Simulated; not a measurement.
# CH4ClGaSe at 11 levels of theory: results, times and hardware

CH4ClGaSe (SMILES [CH3][Ga]([Cl])[SeH]) has 8 atoms, and is taken here as neutral and with spin multiplicity 1. A run at the CCSD(T)/def2-TZVPP level (225 basis functions) finished in 88 s, on 4 threads of an Intel Xeon Platinum 8488C (Sapphire Rapids). Every run below took under five minutes.

Neighbour distances include: Ga–Se 2.32 Å, Ga–Cl 2.15 Å, Ga–C 1.95 Å, Se–H 1.47 Å. Single points, computed with an electronic-structure code. Each run used 4 threads of an Intel Xeon Platinum 8488C (Sapphire Rapids).

| Method | Basis | Energy (hartree) | Correlation energy (hartree) | HOMO–LUMO gap (eV) | Dipole (D) | Wall time | Notes |
| --- | --- | --- | --- | --- | --- | --- | --- |
| LDA | def2-TZVPP (225 functions) | −4818.93473 | – | 4.40 | – | 0.95 s |  |
| BLYP-D4 | def2-TZVPP (225 functions) | −4827.34885 | – | 4.44 | – | 1.3 s |  |
| B97M-V | def2-TZVPP (225 functions) | −4826.33391 | – | 4.96 | – | 5.5 s |  |
| r²SCAN-D4 | def2-TZVPP (225 functions) | −4827.18673 | – | 5.03 | 1.82 | 3.0 s | also forces |
| HSE06-D4 | def2-TZVPP (225 functions) | −4826.52104 | – | 5.65 | – | 2.8 s |  |
| PBE0-D4 | def2-TZVPP (225 functions) | −4826.52902 | – | 6.41 | – | 2.6 s |  |
| r²SCAN0-D4 | def2-TZVPP (225 functions) | −4827.14797 | – | 6.73 | – | 3.7 s |  |
| B2PLYP | def2-TZVPP (225 functions) | −4826.34768 | – | – | – | 4.0 s | 24 frozen orbitals |
| MP2 | def2-QZVPP (425 functions) | −4824.47988 | −1.44514 | – | – | 17 s | 24 frozen orbitals |
| RPA@PBE | def2-TZVPP (225 functions) | −4824.22957 | −1.36520 | – | – | 3.1 s | 24 frozen orbitals |
| CCSD(T) | def2-TZVPP (225 functions) | −4823.86286 | −0.92974 | – | – | 88 s | 24 frozen orbitals |

At the same numerical settings on the same kind of machine, B2PLYP/def2-TZVPP took about 3.1 times as long as BLYP-D4/def2-TZVPP, RPA@PBE/def2-TZVPP about 2.4 times and CCSD(T)/def2-TZVPP about 68 times. No ratio to BLYP-D4/def2-TZVPP is drawn for r²SCAN-D4/def2-TZVPP or MP2/def2-QZVPP, since the runs differ in settings.

The CCSD(T)/def2-TZVPP run was launched with `dft run in.yaml --threads 4 --pin off --events-out ev --progress --plain --max-ram 10444MiB`.

Times are wall-clock times, each measured once on a shared host, where other jobs can slow it. The times of the program are those of a development build of December 2026. Unless noted, its times include a search for a lower state from other starts. The results hold for the settings shown, and need not be converged.
